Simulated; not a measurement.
Timings for In3Se2: PBE and r²SCAN

The system is a crystal of composition In3Se2. A run at the r²SCAN level (10 atoms, 12×12×2 k mesh) finished in 2.3 min, on 1 thread of an Arm Neoverse V1.

Cell: 10 atoms, space group P6_3/mmc, edges of 4.308, 4.308 and 19.745 Å, angles of 90°, 90° and 120°, 31.73 Å³ per atom. Single points with forces and stress, computed with an electronic-structure code. Settings: no spin polarisation. Hardware for each run: 1 thread of an Arm Neoverse V1.

Method  Basis        k mesh   Gap (eV)  Pressure (GPa)  Largest force (eV/Å)  Wall time
PBE     PAW, 420 eV  6×6×1    none      0.0             0.076                 10 s
r²SCAN  PAW, 500 eV  12×12×2  none      −1.2            0.068                 2.3 min

No ratio is drawn from the two times, since the runs differ in settings.

The r²SCAN run was launched with:
    dft run input.yaml --threads 1 --pin off --max-ram 2560MiB --backend cpu --events-out ev --progress --plain --runs-dir out

Times are wall-clock times, each measured once on a shared host, where other jobs can slow it. The times of the program are those of a development build of December 2026. Results belong to these settings; their convergence is not shown here.
